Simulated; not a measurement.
The cost of calculations on Cs2La3Cd3

The system is a crystal of composition Cs2La3Cd3. A run at the r²SCAN level (8 atoms, 6×6×4 k mesh) took 53 s, on 1 thread of an Intel Xeon 6975P-C (Granite Rapids). Every run below took under five minutes.

Starting cell: 8 atoms, space group P-62m, edges of 6.714, 6.714 and 8.927 Å, angles of 90°, 90° and 120°, 43.56 Å³ per atom. Relaxation of cell and atoms, computed with an electronic-structure code. Settings: plane waves to 420 eV with PAW; a 6×6×4 k mesh; no spin polarisation. PBE took 3.4 min on 1 thread of an Intel Xeon 6975P-C (Granite Rapids). Result: relaxed volume 42.95 Å³/atom, no gap.

Another cell: 8 atoms, space group P-62m, edges of 6.787, 6.787 and 8.613 Å, angles of 90°, 90° and 120°, 42.95 Å³ per atom. Single point with forces and stress, computed with an electronic-structure code. Settings: plane waves to 500 eV with PAW; a 6×6×4 k mesh; no spin polarisation. r²SCAN took 53 s on 1 thread of an Intel Xeon 6975P-C (Granite Rapids). Result: no gap, pressure −0.5 GPa, largest force 0.102 eV/Å.

The r²SCAN run was launched with:
    dft run input.yaml --threads 1 --pin off --max-ram 2560MiB --backend cpu --events-out ev --progress --plain --runs-dir out

Each time is the wall time of a single run on a shared host, where other jobs can slow it. The program was a development build of December 2026, and later builds may differ in speed. Results belong to these settings; their convergence is not shown here.
